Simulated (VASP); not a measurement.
# Timings for CuC23: PBEsol and HSE06

The system is a supercell of composition CuC23. A run at the HSE06 level (24 atoms, 2×2×2 k mesh) took 5.4 min in VASP, with 4 MPI ranks on an Intel Xeon Platinum 8488C (Sapphire Rapids).

Cell: 24 atoms, edges of 7.566, 5.044 and 5.044 Å, angles of 60°, 5.67 Å³ per atom. Single points with forces, stress and populations, computed with VASP 6.6.1. Settings: plane waves to 450 eV with PAW (C, Cu); spin-polarised; symmetry off; total moment held. Hardware for each run: 4 MPI ranks on an Intel Xeon Platinum 8488C (Sapphire Rapids).
- PBEsol+U (3×4×4 mesh; U = 5 eV on Cu): 3.6 min; largest force 0.957 eV/Å, net moment 1.00 μB
- HSE06 (2×2×2 mesh; PRECFOCK = Fast; NKRED = 2): 5.4 min; largest force 0.499 eV/Å, net moment 3.00 μB

No cost ratio is given, since the runs differ in settings. The time of HSE06 includes a first step with PBE, which took 67 s.

Each step of the HSE06 run was launched with `mpirun -np 4 vasp_std > vasp.out`.

Each time is the wall time of a single run on a host shared with other jobs, which makes it rough. The 2×2×2 mesh is coarse, and a denser one would cost more. The results hold for the settings shown, and need not be converged.
